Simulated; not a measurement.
# Timings for C2H7LiO2Si: HF and r²SCAN

C2H7LiO2Si has 13 atoms, and is taken here as neutral and with spin multiplicity 1. A run at the r²SCAN-D4/def2-SVP level (118 basis functions) needed 11 s, on 2 threads of an AMD EPYC (Zen 3).

Neighbour distances include: Si–O 1.63 Å, Si–C 1.90 Å, C–O 1.31 to 1.48 Å, Li–O 1.65 to 2.01 Å. Single points, run with an electronic-structure code. Each run used 2 threads of an AMD EPYC (Zen 3).

| Method | Basis | Energy (hartree) | Wall time | Notes |
| --- | --- | --- | --- | --- |
| r²SCAN-D4 | def2-SVP (118 functions) | −527.53930 | 11 s | no search from other starts |
| HF | STO-3G (41 functions) | −519.60444 | 1.4 s |  |

No cost ratio is given, since the runs differ in settings.

The r²SCAN-D4/def2-SVP run was launched with `dft run input.yaml --threads 2 --pin off --max-ram 4350MiB --events-out events.jsonl --progress --plain --runs-dir runs`.

Each time is the wall time of a single run on a host shared with other jobs, which makes it rough. The program was a development build of December 2026, and later builds may differ in speed. Unless noted, its times include a search for a lower state from other starts. The results hold for the settings shown, and need not be converged.
